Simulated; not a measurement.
# The cost of calculations on BGeSiH5

BGeSiH5 (SMILES [SiH3][BH][GeH]) has 8 atoms, and is taken here as neutral and with spin multiplicity 1. A run at the r²SCAN-D4/def2-SVP level (89 basis functions) finished in 1.3 s, on 2 threads of an Arm Neoverse V2.

Neighbour distances include: B–Ge 2.04 Å, B–Si 1.96 Å, Ge–H 1.63 Å, Si–H 1.47 to 1.48 Å. Single points, run with an electronic-structure code. Each one ran with 2 threads of an Arm Neoverse V2.
- r²SCAN-D4 (def2-SVP, 89 functions; no search from other starts): 1.3 s; energy −2393.83790 hartree
- HF (STO-3G, 37 functions): 0.14 s; energy −2364.54336 hartree

No cost ratio is given, since the runs differ in settings.

The r²SCAN-D4/def2-SVP run was launched with `dft run input.yaml --threads 2 --pin off --max-ram 4350MiB --events-out events.jsonl --progress --plain --runs-dir runs`.

Times are wall-clock times, each measured once on a host shared with other jobs, which makes it rough. The program was a development build of December 2026, and later builds may differ in speed. Unless noted, its times include a search for a lower state from other starts. The results hold for the settings shown, and need not be converged.
